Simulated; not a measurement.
# The cost of calculations on CH2OSi2

CH2OSi2 (SMILES C=[Si]=[Si]=O) has 6 atoms, and is taken here as neutral and with spin multiplicity 1. A run at the PBE0/def2-TZVPD level (181 basis functions) took 1.5 s, on 2 threads of an Intel Xeon 6975P-C (Granite Rapids). Every run below took under ten seconds.

Neighbour distances: Si–Si 2.24 Å, Si–O 1.51 Å, Si–C 1.77 Å, C–H 1.08 Å. Single points, run with an electronic-structure code. Hardware for each run: 1 thread of an Intel Xeon 6975P-C (Granite Rapids).
- r²SCAN-D4 (def2-SVP, 74 functions; no search from other starts): 1.0 s; energy −693.04274 hartree
- HF (STO-3G, 30 functions): 0.12 s; energy −683.41789 hartree

No cost ratio is given, since the runs differ in settings.

Another geometry was used too. Neighbour distances: Si–Si 2.53 Å, Si–O 1.57 Å, Si–C 1.77 Å, C–H 1.10 Å. Single point, computed with an electronic-structure code. Settings: def2-TZVPD (181 functions). PBE0 took 1.5 s on 2 threads of an Intel Xeon 6975P-C (Granite Rapids). Result: energy −693.12285 hartree.

The PBE0/def2-TZVPD run was launched with `dft run input.yaml --threads 2 --pin off --max-ram 4350MiB --events-out events.jsonl --progress --plain --runs-dir runs`.

Times are wall-clock times, each measured once on a host shared with other jobs, which makes it rough. The program was a development build of December 2026, and later builds may differ in speed. Unless noted, its times include a search for a lower state from other starts. Results belong to these settings; their convergence is not shown here.
